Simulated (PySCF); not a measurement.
# C6H10GaNO at 2 levels of theory: results, times and hardware

C6H10GaNO (SMILES COc1cc[n+]([GaH3-])cc1) has 19 atoms, and is taken here as neutral and with spin multiplicity 1. An NMR calculation at the B3LYP/pcSseg-1 level (227 basis functions) took 42 s in PySCF, on 1 thread of an Arm Neoverse V1. Every run below took under a minute.

Neighbour distances include: Ga–N 2.11 Å, C–O 1.33 to 1.41 Å, C–N 1.33 to 1.34 Å, C–C 1.38 to 1.40 Å. NMR calculations, run with PySCF 2.14.0 (with in-house routines). Settings: pcSseg-1 (227 functions); density fitting. Hardware for each run: 1 thread of an Arm Neoverse V1.
- B3LYP: 42 s; mean C shielding 50.8 ppm, mean H shielding 25.82 ppm, HOMO–LUMO gap 5.19 eV
- PBE0 (continuum solvent, tetrahydrofuran): 48 s; mean C shielding 55.8 ppm, mean H shielding 25.63 ppm, HOMO–LUMO gap 6.35 eV

No ratio is drawn from the two times, since the runs differ in settings.

Times are wall-clock times, each measured once on a host shared with other jobs, which makes it rough. The results hold for the settings shown, and need not be converged.
